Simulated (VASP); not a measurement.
# Timings for Al2Si10C10N2: PBEsol and HSE06

The system is an interface cell of composition Al2Si10C10N2. A run at the HSE06 level (24 atoms, 3×4×1 k mesh) finished in 15 min in VASP, on one NVIDIA H100 GPU and 4 MPI ranks on an AMD EPYC 7R13 (Zen 3).

Cell: 24 atoms, edges of 5.048, 3.076 and 16.016 Å, angles of 90°. Single points with forces and stress, computed with VASP 6.6.1. Settings: plane waves to 520 eV with PAW (Al, C, N, Si); no spin polarisation.

| Method | k mesh | Gap (eV) | Largest force (eV/Å) | Wall time | Hardware | Notes |
| --- | --- | --- | --- | --- | --- | --- |
| PBEsol | 4×6×1 | 2.27 | 0.013 | 3.3 min | 1 MPI rank, Intel Xeon | also fields on a grid |
| HSE06 | 3×4×1 | 3.58 | 0.067 | 15 min | 1 × NVIDIA H100 + 4 MPI ranks, AMD EPYC 7R13 (Zen 3) | PRECFOCK = Fast |

No ratio is drawn from the two times, since the runs differ in hardware and settings. The time of HSE06 includes a first step with PBE, which took 35 s. A busy host probably lengthened the run of HSE06.

Each step of the HSE06 run was launched with `mpirun -np 4 vasp_std > vasp.out`.

Times are wall-clock times, each measured once on a host shared with other jobs, which makes it rough. Other jobs may have used the GPU too. Gaps lie between the cell's highest filled and lowest empty level on the k mesh. Results belong to these settings; their convergence is not shown here.
